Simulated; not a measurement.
# C2H3MgNaO at 2 levels of theory: results, times and hardware

C2H3MgNaO has 8 atoms, and is taken here as neutral and with spin multiplicity 1. A run at the r²SCAN-D4/def2-SVP level (90 basis functions) finished in 5.7 s, on 1 thread of an Intel Xeon at 2.5 GHz (Skylake/Cascade Lake).

Neighbour distances include: Na–Mg 3.72 Å, Mg–O 1.85 Å, Na–O 1.97 Å, Mg–C 2.30 to 2.31 Å. Single points, run with an electronic-structure code. Each one ran with 1 thread of an Intel Xeon at 2.5 GHz (Skylake/Cascade Lake).

| Method | Basis | Energy (hartree) | Wall time | Notes |
| --- | --- | --- | --- | --- |
| r²SCAN-D4 | def2-SVP (90 functions) | −515.19416 | 5.7 s | no search from other starts |
| HF | STO-3G (36 functions) | −507.31365 | 0.78 s |  |

No ratio is drawn from the two times, since the runs differ in settings.

The r²SCAN-D4/def2-SVP run was launched with `dft run input.yaml --threads 1 --pin off --max-ram 2610MiB --events-out events.jsonl --progress --plain --runs-dir runs`.

Times are wall-clock times, each measured once on a host shared with other jobs, which makes it rough. The program was a development build of December 2026, and later builds may differ in speed. Unless noted, its times include a search for a lower state from other starts. Results belong to these settings; their convergence is not shown here.
